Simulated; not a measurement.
# How long does MP2 take for C8H21GaSe?

C8H21GaSe has 31 atoms, and is taken here as neutral and with spin multiplicity 1. A run at the MP2/def2-SVP level (281 basis functions) finished in 13 s, on 4 threads of an Arm Neoverse V2, building on an earlier run. Every run below took under a minute.

Neighbour distances include: Ga–Se 2.69 Å, C–Se 1.96 Å, Ga–C 2.02 Å, C–C 1.53 to 1.54 Å. Single points, run with an electronic-structure code. Settings: no search from other starts. Hardware for each run: 4 threads of an Arm Neoverse V2.

| Method | Basis | Energy (hartree) | Correlation energy (hartree) | HOMO–LUMO gap (eV) | Dipole (D) | Wall time | Notes |
| --- | --- | --- | --- | --- | --- | --- | --- |
| PBE-D4 | def2-SVP (281 functions) | −4642.04233 | – | 4.04 | – | 6.5 s | started from an earlier run |
| r²SCAN-D4 | def2-TZVP (470 functions) | −4643.80103 | – | 4.40 | 3.67 | 28 s | started from an earlier run; also forces |
| HF | 6-31G (168 functions) | −4637.43644 | – | 12.64 | – | 3.1 s |  |
| B3LYP-D4 | 6-31G (168 functions) | −4643.28252 | – | 5.77 | – | 6.5 s |  |
| PBE0-D4 | def2-SVP (281 functions) | −4642.23127 | – | 6.18 | – | 14 s | started from an earlier run |
| PBE-QIDH | 6-31G (168 functions) | −4641.20439 | – | – | – | 25 s | 26 frozen orbitals; also forces |
| MP2 | def2-SVP (281 functions) | −4639.11944 | −1.64649 | – | – | 13 s | 26 frozen orbitals; started from an earlier run |

At the same numerical settings on the same kind of machine, B3LYP-D4/6-31G took about 2.1 times as long as HF/6-31G. No ratio to HF/6-31G is drawn for PBE0-D4/def2-SVP, PBE-QIDH/6-31G or MP2/def2-SVP, since the runs differ in settings.

The MP2/def2-SVP run was launched with `dft run in.yaml --threads 4 --pin off --events-out ev --progress --plain --max-ram 6963MiB`.

Each time is the wall time of a single run on a host shared with other jobs, which makes it rough. The times of the program are those of a development build of December 2026. The results hold for the settings shown, and need not be converged.
